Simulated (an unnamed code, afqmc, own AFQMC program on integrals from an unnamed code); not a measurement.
# The cost of calculations on BH4O

BH4O has 6 atoms, and is taken here as neutral and with spin multiplicity 2.

Neighbour distances: O–H 0.97 Å, B–H 1.19 to 1.29 Å. No bond of normal length joins BH3 and HO, which come within 1.23 Å. The geometry need not be a minimum. Single points, computed with the unnamed code.

| Method | Basis | Energy (hartree) | Correlation energy (hartree) | Wall time | Hardware | Notes |
| --- | --- | --- | --- | --- | --- | --- |
| PBE | cc-pVDZ (48 functions) | −102.20102 | – | 0.84 s | 1 thread, Intel Xeon Platinum 8488C (Sapphire Rapids) | unrestricted |
| B97M-V | cc-pVDZ (48 functions) | −102.31683 | – | 2.6 s | 1 thread, Intel Xeon Platinum 8488C (Sapphire Rapids) | unrestricted |
| r²SCAN | cc-pVDZ (48 functions) | −102.27630 | – | 1.6 s | 1 thread, Intel Xeon Platinum 8488C (Sapphire Rapids) | unrestricted |
| HF | cc-pVDZ (48 functions) | −101.74091 | – | 0.27 s | 1 thread, Intel Xeon Platinum 8488C (Sapphire Rapids) | unrestricted |
| B3LYP | cc-pVDZ (48 functions) | −102.34320 | – | 0.78 s | 1 thread, Intel Xeon Platinum 8488C (Sapphire Rapids) | unrestricted |
| PBE0 | cc-pVDZ (48 functions) | −102.21029 | – | 0.78 s | 1 thread, Intel Xeon Platinum 8488C (Sapphire Rapids) | unrestricted |
| ωB97M-V | cc-pVDZ (48 functions) | −102.27112 | – | 2.8 s | 1 thread, Intel Xeon Platinum 8488C (Sapphire Rapids) | unrestricted |
| B2PLYP | cc-pVDZ (48 functions) | −102.22654 | – | 1.2 s | 1 thread, Intel Xeon Platinum 8488C (Sapphire Rapids) | 2 frozen orbitals; unrestricted |
| MP2 | cc-pVDZ (48 functions) | −102.01587 | −0.28587 | 0.60 s | 1 thread, Intel Xeon Platinum 8488C (Sapphire Rapids) | 2 frozen orbitals; restricted open-shell |
| RPA@PBE | cc-pVDZ (48 functions) | −102.20832 | −0.49593 | 1.5 s | 1 thread, Intel Xeon Platinum 8488C (Sapphire Rapids) | 2 frozen orbitals; unrestricted |
| MRCISD+Q(3,3) | cc-pVDZ (48 functions) | −102.05186 | – | 2.1 s | 1 thread, Intel Xeon Platinum 8488C (Sapphire Rapids) | frozen core; restricted open-shell |
| CCSD(T) | cc-pVDZ (48 functions) | −102.05480 | −0.31389 | 3.2 s | 1 thread, Intel Xeon Platinum 8488C (Sapphire Rapids) | 2 frozen orbitals; unrestricted |
| CCSD(T) | def2-QZVPP (234 functions) | −102.20256 | −0.41588 | 20 s | 1 × NVIDIA H100 + 1 thread, AMD EPYC 7R13 (Zen 3) | 2 frozen orbitals; unrestricted |
| CCSDT(Q) | cc-pVDZ (48 functions) | −102.05633 | −0.31542 | 47 s | 1 thread, Intel Xeon Platinum 8488C (Sapphire Rapids) | 2 frozen orbitals; unrestricted |

No ratio to PBE/cc-pVDZ is drawn for the higher levels, because of different hardware or settings or searches for a lower state. Some correlated runs don't start from the lowest Hartree–Fock determinant. CCSDT(Q)/cc-pVDZ lies 1.53 millihartree below CCSD(T)/cc-pVDZ.

The geometry is the same as above. Single point, run with afqmc (an in-house AFQMC program). Settings: cc-pVTZ (116 functions); unrestricted; 13 correlated electrons; integrals made beforehand. AFQMC/CISD (phaseless, with the CISD trial state; statistical error 0.33 millihartree) result: energy −102.16957 hartree.

The AFQMC/CISD/cc-pVTZ run was launched with `afqmc ham --method phaseless --trial cisd --walkers 600 --populations 10 --least-time 60 --time-step 0.005 --steps-per-block 50 --equilibration-blocks 28 --max-blocks 4000 --target-error 0.00021 --factor-cut 1e-05 --start spin_pure --seed 7934 --release-times 0.24,0.51,0.99,1.62,2.4 --release-step 0.03 --release-every 3 --taylor-order 6`.

Times are wall-clock times, each measured once on a host shared with other jobs, which makes it rough. Other jobs may have used the GPU too. The times of the unnamed code are those of a development build of December 2026. Unless noted, its times include a search for a lower state from other starts. The results hold for the settings shown, and need not be converged.
